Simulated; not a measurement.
# How long does CCSD(T) take for C4H3F5?

C4H3F5 (SMILES FC(F)C=CC(F)(F)F) has 12 atoms, and is taken here as neutral and with spin multiplicity 1. A run at the CCSD(T)/def2-SVP level (141 basis functions) took 50 s, on 4 threads of an Arm Neoverse V1. Every run below took under a minute.

Neighbour distances: C–F 1.35 to 1.37 Å, C–C 1.34 to 1.50 Å, C–H 1.10 to 1.12 Å. Single points, computed with an electronic-structure code. Hardware for each run: 4 threads of an Arm Neoverse V1.
- MP2 (def2-TZVPP, 321 functions; 9 frozen orbitals): 10 s; energy −652.55036 hartree, correlation energy −1.87000 hartree
- CCSD(T) (def2-SVP, 141 functions; 9 frozen orbitals): 50 s; energy −651.39561 hartree, correlation energy −1.51204 hartree

No cost ratio is given, since the runs differ in settings.

Another geometry was used too. Neighbour distances: C–F 1.34 to 1.35 Å, C–C 1.32 to 1.50 Å, C–H 1.08 to 1.10 Å. Single point, computed with an electronic-structure code. Settings: def2-SVP (141 functions); no search from other starts. r²SCAN-D4 took 1.6 s on 4 threads of an Arm Neoverse V1. Result: energy −652.63738 hartree.

The CCSD(T)/def2-SVP run was launched with `dft run input.yaml --threads 4 --pin off --max-ram 7830MiB --events-out events.jsonl --progress --plain --runs-dir runs`.

Times are wall-clock times, each measured once on a shared host, where other jobs can slow it. The times of the program are those of a development build of December 2026. Unless noted, its times include a search for a lower state from other starts. The results hold for the settings shown, and need not be converged.
